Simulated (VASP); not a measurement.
# What RPBE and r²SCAN cost for KMn4As3

The system is a crystal of composition KMn4As3. A run at the r²SCAN level (8 atoms, 8×8×8 k mesh) took 35 min in VASP, with 1 MPI rank on an Intel Xeon.

Cell: 8 atoms, space group R-3m, edges of 4.031, 4.031 and 11.167 Å, angles of 79.6°, 100.4° and 120°, 19.21 Å³ per atom. Single points with forces, stress and fields on a grid, computed with VASP 6.6.1. Settings: plane waves to 520 eV with PAW (As, K_sv, Mn_pv); no spin polarisation.

| Method | k mesh | Gap (eV) | Pressure (GPa) | Largest force (eV/Å) | Wall time | Hardware |
| --- | --- | --- | --- | --- | --- | --- |
| RPBE | 5×5×5 | none | −5.4 | 2.352 | 5.1 min | 1 MPI rank, virtual AMD Turin |
| r²SCAN | 8×8×8 | none | −10.5 | 2.363 | 35 min | 1 MPI rank, Intel Xeon |

No cost ratio is given, since the runs differ in hardware and settings. The forces show that the atoms are well away from equilibrium. The time of r²SCAN includes a first step with PBE, which took 7.4 min. A busy host probably lengthened the run of RPBE.

Each step of the r²SCAN run was launched with `mpirun -np 1 vasp_std > vasp.out`.

Times are wall-clock times, each measured once on a shared host, where other jobs can slow it. Results belong to these settings; their convergence is not shown here.
